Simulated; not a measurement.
# How long does B3LYP take for SiH2BrF3?

SiH2BrF3 has 7 atoms, and is taken here as neutral and with spin multiplicity 1. A geometry optimisation at the B3LYP-D4/def2-SVPD level (150 basis functions) needed 36 s, on 4 threads of an Arm Neoverse N1.

Neighbour distances at the start: Si–Br 2.26 Å, Si–F 1.59 Å, H–H 0.70 Å. No bond of normal length joins SiBrF3 and H2, which come within 2.56 Å. Geometry optimisation, computed with an electronic-structure code. Settings: def2-SVP (102 functions); unrestricted. PBE0 took 68 s on 4 threads of an Arm Neoverse N1. Result: energy −3163.23118 hartree, dipole 0.94 D.

Neighbour distances at the start: Si–Br 2.27 Å, Si–F 1.60 to 1.61 Å, H–H 0.70 Å. No bond of normal length joins SiBrF3 and H2, which come within 2.57 Å. Geometry optimisation, computed with an electronic-structure code. Settings: def2-SVPD (150 functions). B3LYP-D4 took 36 s on 4 threads of an Arm Neoverse N1. Result: energy −3164.02538 hartree, dipole 1.21 D.

The B3LYP-D4/def2-SVPD run was launched with `dft run input.yaml --threads 4 --pin off --max-ram 5120MiB --backend cpu --events-out ev --progress --plain --runs-dir out`.

Times are wall-clock times, each measured once on a host shared with other jobs, which makes it rough. The times of the program are those of a development build of December 2026. Unless noted, its times include a search for a lower state from other starts. The results hold for the settings shown, and need not be converged.
